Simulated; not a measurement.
# How long does r²SCAN take for C2H3MgNaO?

C2H3MgNaO has 8 atoms, and is taken here as neutral and with spin multiplicity 1. A run at the r²SCAN-D4/def2-SVP level (90 basis functions) finished in 5.1 s, on 1 thread of an Intel Xeon at 2.5 GHz (Skylake/Cascade Lake).

Neighbour distances include: Na–Mg 3.56 Å, Mg–O 1.87 Å, Na–O 1.95 Å, Mg–C 2.04 Å. Single points, computed with an electronic-structure code. Each one ran with 1 thread of an Intel Xeon at 2.5 GHz (Skylake/Cascade Lake).
- r²SCAN-D4 (def2-SVP, 90 functions; no search from other starts): 5.1 s; energy −515.20298 hartree
- HF (STO-3G, 36 functions): 0.91 s; energy −507.32823 hartree

No ratio is drawn from the two times, since the runs differ in settings.

The r²SCAN-D4/def2-SVP run was launched with `dft run input.yaml --threads 1 --pin off --max-ram 2610MiB --events-out events.jsonl --progress --plain --runs-dir runs`.

Each time is the wall time of a single run on a shared host, where other jobs can slow it. The program was a development build of December 2026, and later builds may differ in speed. Unless noted, its times include a search for a lower state from other starts. Results belong to these settings; their convergence is not shown here.
